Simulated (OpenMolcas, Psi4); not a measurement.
# What PBE and MP3 cost for C2F6

C2F6 (SMILES FC(F)(F)C(F)(F)F) has 8 atoms, and is taken here as neutral and with spin multiplicity 3, which need not be its ground state. A run at the MP3/6-31G* level (112 basis functions) finished in 52 s in Psi4, on 1 thread of an Intel Xeon Platinum 8259CL (Cascade Lake).

Neighbour distances: C–F 1.33 Å, C–C 1.55 Å. Single points, computed with Psi4 1.11. Settings: 6-31G* (112 functions); unrestricted.

| Method | Energy (hartree) | Correlation energy (hartree) | Wall time | Hardware | Notes |
| --- | --- | --- | --- | --- | --- |
| PBE | −674.24218 | – | 75 s | 1 thread, Intel Xeon Platinum 8375C (Ice Lake) |  |
| r²SCAN | −674.59586 | – | 3.0 min | 1 thread, Intel Xeon Platinum 8375C (Ice Lake) | also forces |
| HF | −671.89565 | – | 13 s | 1 thread, Intel Xeon 6975P-C (Granite Rapids) | also forces |
| B3LYP | −674.84989 | – | 65 s | 1 thread, Intel Xeon 6975P-C (Granite Rapids) |  |
| CAM-B3LYP | −674.68049 | – | 2.4 min | 1 thread, Intel Xeon 6975P-C (Granite Rapids) |  |
| ωB97M-V | −674.69542 | – | 7.2 min | 1 thread, Intel Xeon 6975P-C (Granite Rapids) |  |
| B2PLYP | −674.31497 | – | 82 s | 1 thread, Intel Xeon 6975P-C (Granite Rapids) | 8 frozen orbitals; density fitting for correlation |
| MP2 | −673.19175 | −1.29611 | 14 s | 1 thread, Intel Xeon 6975P-C (Granite Rapids) | 8 frozen orbitals |
| MP3 | −673.16886 | −1.27322 | 52 s | 1 thread, Intel Xeon Platinum 8259CL (Cascade Lake) | 8 frozen orbitals |

No ratio to PBE is drawn for the higher levels, since the runs differ in hardware or settings.

The geometry is the same as above. Single points, run with OpenMolcas 26.06. Settings: 6-31G* (112 functions); unrestricted. Each run used 1 thread of an Intel Xeon Platinum 8259CL (Cascade Lake).

| Method | Energy (hartree) |
| --- | --- |
| PBE | −674.24218 |
| r²SCAN | −674.59586 |
| HF | −671.89581 |
| PBE0 | −674.22029 |

The MP3 run was launched with `psi4 -n 1 c2f6.in c2f6.out`.

Each time is the wall time of a single run on a shared host, where other jobs can slow it. Results belong to these settings; their convergence is not shown here.
